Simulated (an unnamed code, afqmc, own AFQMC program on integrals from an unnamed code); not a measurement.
# CH3Br at 13 levels of theory: results, times and hardware

CH3Br has 5 atoms, and is taken here as neutral and with spin multiplicity 3, which need not be its ground state.

Neighbour distances: Br–H 1.42 Å, C–H 1.08 Å. No bond of normal length joins HBr and CH2, which come within 1.75 Å. The geometry need not be a minimum. Single points, computed with the unnamed code.

| Method | Basis | Energy (hartree) | Correlation energy (hartree) | Dipole (D) | Wall time | Hardware | Notes |
| --- | --- | --- | --- | --- | --- | --- | --- |
| PBE | cc-pVDZ (56 functions) | −2613.43527 | – | – | 1.2 s | 1 thread, AMD EPYC 9R45 (Zen 5) | unrestricted |
| r²SCAN | cc-pVDZ (56 functions) | −2613.84987 | – | 2.37 | 2.7 s | 1 thread, AMD EPYC 9R45 (Zen 5) | unrestricted; also forces |
| HF | cc-pVDZ (56 functions) | −2611.88872 | – | – | 0.42 s | 1 thread, AMD EPYC 9R45 (Zen 5) | unrestricted |
| B3LYP | cc-pVDZ (56 functions) | −2613.91645 | – | – | 0.87 s | 1 thread, AMD EPYC 9R45 (Zen 5) | unrestricted |
| BHLYP | cc-pVDZ (56 functions) | −2613.85225 | – | – | 0.87 s | 1 thread, AMD EPYC 9R45 (Zen 5) | unrestricted |
| HSE06 | cc-pVDZ (56 functions) | −2613.53861 | – | – | 1.0 s | 1 thread, AMD EPYC 9R45 (Zen 5) | unrestricted |
| B2PLYP | cc-pVDZ (56 functions) | −2613.40004 | – | – | 1.1 s | 1 thread, AMD EPYC 9R45 (Zen 5) | 15 frozen orbitals; unrestricted |
| MP2 | 6-31G (44 functions) | −2611.63030 | −0.10558 | – | 0.33 s | 1 thread, AMD EPYC 9R45 (Zen 5) | 15 frozen orbitals; restricted open-shell |
| RPA@PBE | cc-pVDZ (56 functions) | −2612.27857 | −0.40977 | – | 1.9 s | 1 thread, AMD EPYC 9R45 (Zen 5) | 15 frozen orbitals; unrestricted |
| SC-NEVPT2(4,4) | cc-pVDZ (56 functions) | −2612.11378 | – | – | 1.5 s | 1 thread, AMD EPYC 9R45 (Zen 5) | frozen core; restricted open-shell |
| CCSD(T) | cc-pVDZ (56 functions) | −2612.15301 | −0.26429 | – | 3.0 s | 1 thread, AMD EPYC 9R45 (Zen 5) | 15 frozen orbitals; unrestricted; also forces |
| CCSD(T) | def2-QZVPP (236 functions) | −2612.35804 | −0.37425 | – | 10 s | 1 × NVIDIA H100 + 1 thread, AMD EPYC 7R13 (Zen 3) | 15 frozen orbitals; unrestricted |
| CCSDT(Q) | cc-pVDZ (56 functions) | −2612.15403 | −0.26530 | – | 22 s | 1 thread, AMD EPYC 9R45 (Zen 5) | 15 frozen orbitals; unrestricted |

No ratio to PBE/cc-pVDZ is drawn for the higher levels, because of different hardware or settings or searches for a lower state. CCSDT(Q)/cc-pVDZ lies 1.02 millihartree below CCSD(T)/cc-pVDZ.

The geometry is the same as above. Single point, computed with afqmc (an in-house AFQMC program). Settings: cc-pVTZ (115 functions); unrestricted; 14 correlated electrons; integrals made beforehand; AFQMC/HF (phaseless, with the HF trial state; statistical error 1.03 millihartree). Result: energy −2612.32809 hartree.

The AFQMC/HF/cc-pVTZ run was launched with `afqmc ham --method phaseless --trial hf --walkers 900 --populations 10 --least-time 40 --time-step 0.005 --steps-per-block 20 --equilibration-blocks 112 --max-blocks 4000 --target-error 0.0011 --factor-cut 1e-05 --start spin_pure --seed 3673 --taylor-order 6`.

Times are wall-clock times, each measured once on a shared host, where other jobs can slow it. Other jobs may have used the GPU too. The times of the unnamed code are those of a development build of December 2026. Unless noted, its times include a search for a lower state from other starts. The results hold for the settings shown, and need not be converged.
